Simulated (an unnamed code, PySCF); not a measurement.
# The cost of calculations on C4H5FN2

C4H5FN2 (SMILES Cc1cc(F)[nH]n1) has 12 atoms, and is taken here as neutral and with spin multiplicity 1.

Neighbour distances include: C–F 1.33 Å, N–N 1.34 Å, C–N 1.32 to 1.35 Å, C–C 1.37 to 1.49 Å. Single points, run with the unnamed code. Each run used 2 threads of an Intel Xeon at 2.7 GHz.

| Method | Basis | Energy (hartree) | Wall time | Notes |
| --- | --- | --- | --- | --- |
| r²SCAN-D4 | def2-SVP (123 functions) | −364.29083 | 2.7 s | no search from other starts |
| HF | STO-3G (40 functions) | −358.01466 | 0.37 s |  |

No ratio is drawn from the two times, since the runs differ in settings.

Neighbour distances include: C–F 1.33 Å, N–N 1.34 Å, C–N 1.32 to 1.35 Å, C–C 1.37 to 1.49 Å. NMR calculation with field gradients and fields on a grid, computed with PySCF 2.14.0 (with in-house routines). Settings: pcSseg-1 (144 functions); density fitting; PBE0. Result: mean C shielding 80.8 ppm, mean H shielding 27.39 ppm, HOMO–LUMO gap 7.88 eV.

The r²SCAN-D4/def2-SVP run was launched with `dft run input.yaml --threads 2 --pin off --max-ram 4350MiB --events-out events.jsonl --progress --plain --runs-dir runs`.

Each time is the wall time of a single run on a shared host, where other jobs can slow it. The unnamed code was a development build of December 2026, and later builds may differ in speed. Unless noted, its times include a search for a lower state from other starts. The results hold for the settings shown, and need not be converged.
